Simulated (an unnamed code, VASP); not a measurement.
# What r²SCAN cost for Sr2ZrO4

The system is a crystal of composition Sr2ZrO4. A relaxation of cell and atoms at the r²SCAN+rVV10 level (7 atoms, 6×6×6 k mesh) needed 4.2 h in VASP, with 1 MPI rank on an Intel Xeon (Emerald Rapids).

Starting cell: 7 atoms, space group I-42m, edges of 6.094 Å, angles of 121.9°, 121.9° and 86.7°, 22.15 Å³ per atom. Relaxation of cell and atoms, computed with VASP 6.6.1. Settings: plane waves to 660 eV with PAW (O, Sr_sv, Zr_sv); a 6×6×6 k mesh; no spin polarisation. r²SCAN+rVV10 took 4.2 h with 1 MPI rank on an Intel Xeon (Emerald Rapids). Result: relaxed volume 22.18 Å³/atom, gap 3.84 eV.

The time of r²SCAN+rVV10 includes a first relaxation with PBE, which took 38 min.

Starting cell: 7 atoms, space group P1, edges of 6.083, 6.029 and 6.087 Å, angles of 121.2°, 121.8° and 86.9°, 22.12 Å³ per atom. Relaxation of cell and atoms, computed with the unnamed code. Further output: fields on a grid. Settings: plane waves to 420 eV with PAW; a 4×4×4 k mesh; no spin polarisation; PBEsol. Result: relaxed volume 22.13 Å³/atom, gap 3.45 eV.

Each step of the r²SCAN+rVV10 run was launched with `mpirun -np 1 vasp_std > vasp.out`.

Each time is the wall time of a single run on a shared host, where other jobs can slow it. The unnamed code was a development build of December 2026. Gaps are read on the k mesh, which can miss the band edges. The results hold for the settings shown, and need not be converged.
